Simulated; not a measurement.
Timings for C2H3FSi: PBE, CCSD(T) and more

C2H3FSi (SMILES C=C=[SiH]F) has 7 atoms, and is taken here as neutral and with spin multiplicity 1. A run at the CCSD(T)/def2-TZVPP level (177 basis functions) needed 47 s, on 2 threads of an Arm Neoverse V1. Every run below took under a minute.

Neighbour distances include: Si–F 1.59 Å, Si–C 1.66 Å, C–C 1.31 Å, Si–H 1.46 Å. Single points, computed with an electronic-structure code. Settings: def2-TZVPP (177 functions). Hardware for each run: 2 threads of an Arm Neoverse V1.

Method     Energy (hartree)  Correlation energy (hartree)  HOMO–LUMO gap (eV)  Wall time  Notes
PBE-D4     −467.05168        –                             –                   1.8 s
r²SCAN-D4  −467.28057        –                             –                   4.1 s
B3LYP-D4   −467.42850        –                             –                   2.7 s
PBE0-D4    −467.08029        –                             4.95                2.7 s
ωB97M-V    −467.31458        –                             –                   8.5 s
CCSD(T)    −466.62490        −0.73037                      –                   47 s       8 frozen orbitals

On like hardware and at like settings, r²SCAN-D4 took about 2.3 times as long as PBE-D4, ωB97M-V about 4.7 times and CCSD(T) about 26 times.

Neighbour distances at the start include: Si–F 1.61 Å, Si–C 1.75 Å, C–C 1.31 Å, Si–H 1.44 Å. Geometry optimisations, run with an electronic-structure code.

Method     Basis                      Energy (hartree)  Dipole (D)  Wall time  Hardware
r²SCAN-D4  def2-SVP (75 functions)    −466.95645        1.28        16 s       1 thread, AMD EPYC 9R45 (Zen 5)
PBE0-D4    def2-TZVP (148 functions)  −467.07931        1.10        44 s       2 threads, Arm Neoverse V1

No cost ratio is given, since the runs differ in hardware and settings.

The CCSD(T)/def2-TZVPP run was launched with:
    dft run in.yaml --threads 2 --pin off --events-out ev --progress --plain --max-ram 4352MiB

Times are wall-clock times, each measured once on a shared host, where other jobs can slow it. The program was a development build of December 2026, and later builds may differ in speed. Unless noted, its times include a search for a lower state from other starts. The results hold for the settings shown, and need not be converged.
